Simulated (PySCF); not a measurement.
# C10H14N2O8: results and run times by method

C10H14N2O8 (SMILES O=C([O-])C[NH+](CC[NH+](CC(=O)[O-])CC(=O)[O-])CC(=O)[O-]) has 34 atoms, and is taken here with a charge of −2 and with spin multiplicity 1. An NMR calculation at the B3LYP/pcSseg-1 level (410 basis functions) finished in 6.8 min in PySCF, on 1 thread of an AMD EPYC 9R14 (Zen 4). Every run below took under ten minutes.

Neighbour distances include: C–O 1.22 to 1.25 Å, C–N 1.47 to 1.49 Å, C–C 1.52 to 1.61 Å, N–H 1.09 Å. NMR calculations, computed with PySCF 2.14.0 (with in-house routines). Settings: pcSseg-1 (410 functions); density fitting. Each one ran with 1 thread of an AMD EPYC 9R14 (Zen 4).
- PBE: 8.5 min; mean C shielding 83.4 ppm, mean H shielding 26.42 ppm, HOMO–LUMO gap 4.83 eV
- B3LYP: 6.8 min; mean C shielding 80.1 ppm, mean H shielding 26.67 ppm, HOMO–LUMO gap 6.81 eV
- PBE0 (also fields on a grid): 8.7 min; mean C shielding 86.2 ppm, mean H shielding 26.56 ppm, HOMO–LUMO gap 7.37 eV

No ratio to PBE is drawn for B3LYP or PBE0, because of different settings or possibly different loads on the hosts. A busy host probably lengthened the runs of PBE, B3LYP and PBE0.

Each time is the wall time of a single run on a shared host, where other jobs can slow it. Results belong to these settings; their convergence is not shown here.
